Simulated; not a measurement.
# How long does r²SCAN take for W6Cl?

The system is a periodic cell of composition W6Cl. A run at the r²SCAN level (14 atoms, 10×10×2 k mesh) needed 9.4 min, on 1 thread of an Intel Xeon 6975P-C (Granite Rapids).

Cell: 14 atoms, space group P-1, edges of 3.153, 3.203 and 25.301 Å, angles of 93.6°, 90.1° and 90°, 18.22 Å³ per atom. Single points with forces and stress, computed with an electronic-structure code. Settings: no spin polarisation. Each one ran with 1 thread of an Intel Xeon 6975P-C (Granite Rapids).
- PBE (plane waves to 420 eV with PAW; 8×8×1 mesh): 23 s; no gap, pressure 0.1 GPa, largest force 0.086 eV/Å
- r²SCAN (plane waves to 500 eV with PAW; 10×10×2 mesh; also bands on a path, DOS, populations and fields on a grid): 9.4 min; no gap, pressure −3.4 GPa, largest force 0.236 eV/Å

No cost ratio is given, since the runs differ in settings.

The r²SCAN run was launched with `dft run input.yaml --threads 1 --pin off --max-ram 2560MiB --backend cpu --events-out ev --progress --plain --runs-dir out`.

Each time is the wall time of a single run on a host shared with other jobs, which makes it rough. The times of the program are those of a development build of December 2026. Results belong to these settings; their convergence is not shown here.
